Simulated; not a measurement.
# The cost of calculations on C3H4FNO

C3H4FNO (SMILES NCC1=C(F)O1) has 10 atoms, and is taken here as neutral and with spin multiplicity 1. A geometry optimisation at the PBE0-D4/def2-mTZVP level (131 basis functions) finished in 57 s, on 2 threads of an Intel Xeon Platinum 8488C (Sapphire Rapids).

Neighbour distances at the start include: C–F 1.37 Å, C–O 1.34 to 1.40 Å, C–N 1.50 Å, C–C 1.27 to 1.49 Å. Geometry optimisation, computed with an electronic-structure code. Settings: def2-mTZVP (131 functions). PBE0-D4 took 57 s on 2 threads of an Intel Xeon Platinum 8488C (Sapphire Rapids). Result: energy −346.14875 hartree, dipole 1.79 D.

Neighbour distances at the start include: C–F 1.37 Å, C–O 1.34 to 1.40 Å, C–N 1.50 Å, C–C 1.27 to 1.49 Å. Geometry optimisation, computed with an electronic-structure code. Settings: def2-SVP (104 functions). BLYP-D4 took 28 s on 2 threads of an Intel Xeon Platinum 8488C (Sapphire Rapids). Result: energy −346.06903 hartree, dipole 3.62 D.

The PBE0-D4/def2-mTZVP run was launched with `dft run input.yaml --threads 2 --pin off --max-ram 3072MiB --backend cpu --events-out ev --progress --plain --runs-dir out`.

Each time is the wall time of a single run on a host shared with other jobs, which makes it rough. The times of the program are those of a development build of December 2026. Unless noted, its times include a search for a lower state from other starts. Results belong to these settings; their convergence is not shown here.
